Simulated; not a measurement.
# Timings for Cr4N4: PBE, PBE0 and more

Cr4N4 has 8 atoms, and is taken here with a charge of +1 and with spin multiplicity 2. A run at the PBE0-D4/def2-TZVP level (304 basis functions) finished in 4.5 min, on 4 threads of an Arm Neoverse V1.

Neighbour distances: Cr–Cr 2.00 to 2.76 Å, Cr–N 1.69 to 2.61 Å, N–N 1.28 Å. Single points, computed with an electronic-structure code. Settings: def2-TZVP (304 functions); unrestricted; no search from other starts. Each run used 4 threads of an Arm Neoverse V1.
- PBE-D4 (started from an earlier run): 76 s; energy −4395.69666 hartree
- r²SCAN-D4 (started from an earlier run): 75 s; energy −4396.53298 hartree
- PBE0-D4: 4.5 min; energy −4395.52453 hartree

No ratio to PBE-D4 is drawn for r²SCAN-D4 or PBE0-D4, because of different settings or a start from an earlier run. ⟨S²⟩ of the unrestricted determinant reaches 5.61, against 0.75 for a pure spin state.

The PBE0-D4 run was launched with `dft run in.yaml --threads 4 --pin off --events-out ev --progress --plain --max-ram 6963MiB`.

Times are wall-clock times, each measured once on a shared host, where other jobs can slow it. The program was a development build of December 2026, and later builds may differ in speed. The results hold for the settings shown, and need not be converged.
